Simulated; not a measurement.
What r²SCAN and CCSD(T) cost for CH7Ge2

CH7Ge2 has 10 atoms, and is taken here with a charge of +1 and with spin multiplicity 1. A run at the CCSD(T)/def2-SVP level (113 basis functions) took 15 s, on 2 threads of an Arm Neoverse V1. Every run below took under a minute.

Neighbour distances: Ge–Ge 2.70 Å, Ge–C 1.92 Å, Ge–H 1.53 to 1.64 Å, C–H 1.10 Å. Single points, computed with an electronic-structure code. Each one ran with 2 threads of an Arm Neoverse V1.

Method   Basis                       Energy (hartree)  Correlation energy (hartree)  HOMO–LUMO gap (eV)  Wall time  Notes
PBE0     def2-TZVPD (208 functions)  −4195.45476       –                             5.04                9.3 s      also forces
MP2      def2-TZVPP (225 functions)  −4193.08073       −0.67721                      –                   6.3 s      19 frozen orbitals
CCSD(T)  def2-SVP (113 functions)    −4192.47568       −0.64950                      –                   15 s       19 frozen orbitals

No ratio to PBE0/def2-TZVPD is drawn for MP2/def2-TZVPP or CCSD(T)/def2-SVP, since the runs differ in settings.

Another geometry was used too. Neighbour distances: Ge–Ge 2.89 Å, Ge–C 1.97 Å, Ge–H 1.51 to 1.62 Å, C–H 1.09 Å. Single point, computed with an electronic-structure code. Settings: def2-SVP (113 functions); no search from other starts. r²SCAN-D4 took 2.3 s on 2 threads of an Arm Neoverse V1. Result: energy −4195.41347 hartree.

The CCSD(T)/def2-SVP run was launched with:
    dft run input.yaml --threads 2 --pin off --max-ram 4350MiB --events-out events.jsonl --progress --plain --runs-dir runs

Each time is the wall time of a single run on a host shared with other jobs, which makes it rough. The times of the program are those of a development build of December 2026. Unless noted, its times include a search for a lower state from other starts. The results hold for the settings shown, and need not be converged.
